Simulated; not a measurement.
# KGeSiH3 at 2 levels of theory: results, times and hardware

KGeSiH3 has 6 atoms, and is taken here as neutral and with spin multiplicity 1. A run at the r²SCAN-D4/def2-SVP level (89 basis functions) finished in 14 s, on 2 threads of an Intel Xeon at 2.5 GHz (Skylake/Cascade Lake). Every run below took under a minute.

Neighbour distances include: K–Ge 3.37 Å, Ge–Si 2.39 Å, K–Si 3.24 Å, K–H 1.92 Å. No bond of normal length joins KGeSiH2 and H, which come within 2.03 Å. Single points, computed with an electronic-structure code. Each one ran with 2 threads of an Intel Xeon at 2.5 GHz (Skylake/Cascade Lake).
- r²SCAN-D4 (def2-SVP, 89 functions; no search from other starts): 14 s; energy −2967.61618 hartree
- HF (STO-3G, 43 functions): 3.0 s; energy −2931.95257 hartree

No cost ratio is given, since the runs differ in settings. A busy host probably lengthened the runs of r²SCAN-D4/def2-SVP and HF/STO-3G.

The r²SCAN-D4/def2-SVP run was launched with `dft run input.yaml --threads 2 --pin off --max-ram 4350MiB --events-out events.jsonl --progress --plain --runs-dir runs`.

Times are wall-clock times, each measured once on a shared host, where other jobs can slow it. The times of the program are those of a development build of December 2026. Unless noted, its times include a search for a lower state from other starts. The results hold for the settings shown, and need not be converged.
